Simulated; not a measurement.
C3H9AlS at 12 levels of theory: results, times and hardware

C3H9AlS (SMILES C[CH2][Al]([CH3])[SH]) has 14 atoms, and is taken here as neutral and with spin multiplicity 1. A run at the CCSD(T)/def2-TZVPP level (303 basis functions) took 2.8 min, on 4 threads of an Intel Xeon 6975P-C (Granite Rapids). Every run below took under five minutes.

Neighbour distances include: Al–S 2.20 Å, Al–C 1.95 to 1.96 Å, C–C 1.53 Å, S–H 1.34 Å. Single points, computed with an electronic-structure code. Each one ran with 4 threads of an Intel Xeon 6975P-C (Granite Rapids).

Method     Basis                        Energy (hartree)  Correlation energy (hartree)  HOMO–LUMO gap (eV)  Dipole (D)  Wall time  Notes
LDA        def2-TZVPP (303 functions)   −756.90243        –                             4.93                –           1.0 s
BLYP-D4    def2-TZVPP (303 functions)   −760.42649        –                             5.01                –           1.6 s
B97M-V     def2-TZVPP (303 functions)   −760.32936        –                             5.59                –           5.5 s
r²SCAN-D4  def2-TZVPP (303 functions)   −760.35549        –                             5.63                1.76        2.9 s      also forces
HF         aug-pcseg-2 (445 functions)  −758.40959        –                             –                   1.92        7.0 s      also forces
BHLYP-D4   def2-TZVPP (303 functions)   −760.41714        –                             8.84                –           2.3 s
HSE06-D4   def2-TZVPP (303 functions)   −760.06593        –                             6.25                –           2.5 s
PBE0-D4    def2-TZVPP (303 functions)   −760.08786        –                             7.02                –           2.2 s
PBE-QIDH   def2-TZVPP (303 functions)   −759.89076        –                             –                   –           4.1 s      13 frozen orbitals
MP2        def2-QZVPP (581 functions)   −759.28776        −0.84650                      –                   –           19 s       13 frozen orbitals
RPA@PBE    def2-TZVPP (303 functions)   −759.73238        −1.36778                      –                   –           4.3 s      13 frozen orbitals
CCSD(T)    def2-TZVPP (303 functions)   −759.30662        −0.88925                      –                   –           2.8 min    13 frozen orbitals

With matching settings and hardware, PBE-QIDH/def2-TZVPP took about 4.1 times as long as LDA/def2-TZVPP, RPA@PBE/def2-TZVPP about 4.3 times and CCSD(T)/def2-TZVPP about 170 times. No ratio to LDA/def2-TZVPP is drawn for r²SCAN-D4/def2-TZVPP or MP2/def2-QZVPP, since the runs differ in settings.

The CCSD(T)/def2-TZVPP run was launched with:
    dft run in.yaml --threads 4 --pin off --events-out ev --progress --plain --max-ram 10444MiB

Each time is the wall time of a single run on a host shared with other jobs, which makes it rough. The times of the program are those of a development build of December 2026. Unless noted, its times include a search for a lower state from other starts. The results hold for the settings shown, and need not be converged.
